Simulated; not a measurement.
# The cost of calculations on InH5Se

InH5Se has 7 atoms, and is taken here with a charge of +1 and with spin multiplicity 2. A run at the CCSD(T)/def2-TZVPP level (168 basis functions) took 2.7 min, on 4 threads of an Arm Neoverse V2. Every run below took under five minutes.

Neighbour distances: In–Se 2.98 Å, In–H 1.73 Å, Se–H 1.47 Å. Single points, run with an electronic-structure code. Settings: unrestricted; core potential. Each one ran with 4 threads of an Arm Neoverse V2.

| Method | Basis | Energy (hartree) | Correlation energy (hartree) | Wall time | Notes |
| --- | --- | --- | --- | --- | --- |
| PBE-D4 | def2-TZVPP (168 functions) | −2593.94060 | – | 7.0 s |  |
| r²SCAN-D4 | def2-TZVPP (168 functions) | −2594.36149 | – | 21 s |  |
| B3LYP-D4 | def2-TZVPP (168 functions) | −2594.41742 | – | 17 s |  |
| PBE0-D4 | def2-TZVPP (168 functions) | −2594.01075 | – | 12 s |  |
| ωB97M-V | def2-TZVPP (168 functions) | −2594.07851 | – | 44 s |  |
| B2PLYP | def2-TZVPP (168 functions) | −2593.69035 | – | 22 s | 13 frozen orbitals |
| MP2 | def2-QZVPP (321 functions) | −2592.70047 | −1.06494 | 52 s | 13 frozen orbitals |
| CCSD(T) | def2-TZVPP (168 functions) | −2592.20391 | −0.61806 | 2.7 min | 13 frozen orbitals |

No ratio to PBE-D4/def2-TZVPP is drawn for the higher levels, because of different settings or searches for a lower state.

The CCSD(T)/def2-TZVPP run was launched with `dft run in.yaml --threads 4 --pin off --events-out ev --progress --plain --max-ram 10444MiB`.

Times are wall-clock times, each measured once on a host shared with other jobs, which makes it rough. The times of the program are those of a development build of December 2026. Unless noted, its times include a search for a lower state from other starts. The results hold for the settings shown, and need not be converged.
